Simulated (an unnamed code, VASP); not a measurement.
In15P16H at 4 levels of theory: results, times and hardware

The system is a supercell of composition In15P16H.

Cell: 32 atoms, edges of 10.232 Å, angles of 109.5°, 25.77 Å³ per atom. Single points with forces, run with the unnamed code. Settings: a 1×1×1 shifted k mesh; no spin polarisation. Hardware for each run: one NVIDIA H100 GPU and 2 threads of an AMD EPYC 7R13 (Zen 3).

Method  Basis        Gap (eV)  Largest force (eV/Å)  Wall time
LDA     PAW, 420 eV  none      0.316                 8.6 s
PBE     PAW, 550 eV  none      0.005                 7.6 s
r²SCAN  PAW, 500 eV  none      0.223                 14 s

No ratio to PBE is drawn for r²SCAN, since the runs differ in settings.

Another structure of this composition: 32 atoms, edges of 10.233 Å, angles of 109.5°, 25.78 Å³ per atom. Single points with forces, stress and populations, run with VASP 6.6.1. Settings: plane waves to 400 eV with PAW (H, In_d, P); spin-polarised; total moment held.

Method  k mesh         Pressure (GPa)  Largest force (eV/Å)  Net moment (μB)  Hardware                                                  Notes
PBE     1×1×1          1.0             0.177                 2.00             1 × NVIDIA H100 + 1 MPI rank, AMD EPYC 7R13 (Zen 3)       also fields on a grid
HSE06   1×1×1 shifted  −0.9            0.220                 2.00             4 MPI ranks, Intel Xeon Platinum 8488C (Sapphire Rapids)  PRECFOCK = Fast; symmetry off; also field gradients

Each step of the HSE06 run was launched with:
    mpirun -np 4 vasp_std > vasp.out

Times are wall-clock times, each measured once on a host shared with other jobs, which makes it rough. Other jobs may have used the GPU too. The times of the unnamed code are those of a development build of December 2026. The 1×1×1 mesh is coarse, and a denser one would cost more. The results hold for the settings shown, and need not be converged.
